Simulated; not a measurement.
# Timings for Zn2SeO: PBE, HSE06 and more

The system is a crystal of composition Zn2SeO. A run at the HSE06 level (4 atoms, 4×4×2 k mesh) took 17 s, on 4 threads of an Arm Neoverse N1. Every run below took under a minute.

Cell: 4 atoms, space group P4/mmm, edges of 3.503, 3.503 and 4.737 Å, angles of 90°, 14.53 Å³ per atom. Single points, run with an electronic-structure code. Settings: no spin polarisation.
- PBE (plane waves to 420 eV with PAW; 6×6×4 mesh; also bands on a path, fields on a grid and Wannier functions): 4.3 s on 4 threads of an Intel Xeon Platinum 8375C (Ice Lake); no gap
- r²SCAN (plane waves to 500 eV with PAW; 6×6×4 mesh; also bands on a path, fields on a grid and Wannier functions): 7.0 s on 4 threads of an Intel Xeon Platinum 8375C (Ice Lake); no gap
- HSE06 (plane waves to 420 eV with PAW; 4×4×2 mesh; also forces and stress): 17 s on 4 threads of an Arm Neoverse N1; gap 0.12 eV, pressure 1.3 GPa

No ratio to PBE is drawn for r²SCAN or HSE06, since the runs differ in hardware or settings.

The HSE06 run was launched with `dft run input.yaml --threads 4 --pin off --max-ram 3686MiB --backend cpu --events-out ev --progress --plain --runs-dir out`.

Each time is the wall time of a single run on a host shared with other jobs, which makes it rough. The program was a development build of December 2026, and later builds may differ in speed. Gaps are read on the k mesh, which can miss the band edges. Results belong to these settings; their convergence is not shown here.
